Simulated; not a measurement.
What PBE and PBE0 cost for Ge2H4O6

Ge2H4O6 has 12 atoms, and is taken here with a charge of +1 and with spin multiplicity 2. A run at the PBE0-D4/def2-TZVP level (306 basis functions) finished in 47 s, on 4 threads of an Arm Neoverse V1. Every run below took under five minutes.

Neighbour distances: Ge–O 1.64 to 2.09 Å, O–O 1.48 Å, Ge–H 1.52 Å, O–H 0.97 Å. Single points, computed with an electronic-structure code. Settings: def2-TZVP (306 functions); unrestricted; no search from other starts. Hardware for each run: 4 threads of an Arm Neoverse V1.

Method   Energy (hartree)  Wall time  Notes
PBE-D4   −4606.57058       15 s       started from an earlier run
B97M-V   −4606.72536       1.8 min    started from an earlier run
PBE0-D4  −4606.63644       47 s

No ratio to PBE-D4 is drawn for B97M-V or PBE0-D4, because of different settings or a start from an earlier run.

The PBE0-D4 run was launched with:
    dft run in.yaml --threads 4 --pin off --events-out ev --progress --plain --max-ram 4787MiB

Each time is the wall time of a single run on a host shared with other jobs, which makes it rough. The program was a development build of December 2026, and later builds may differ in speed. The results hold for the settings shown, and need not be converged.
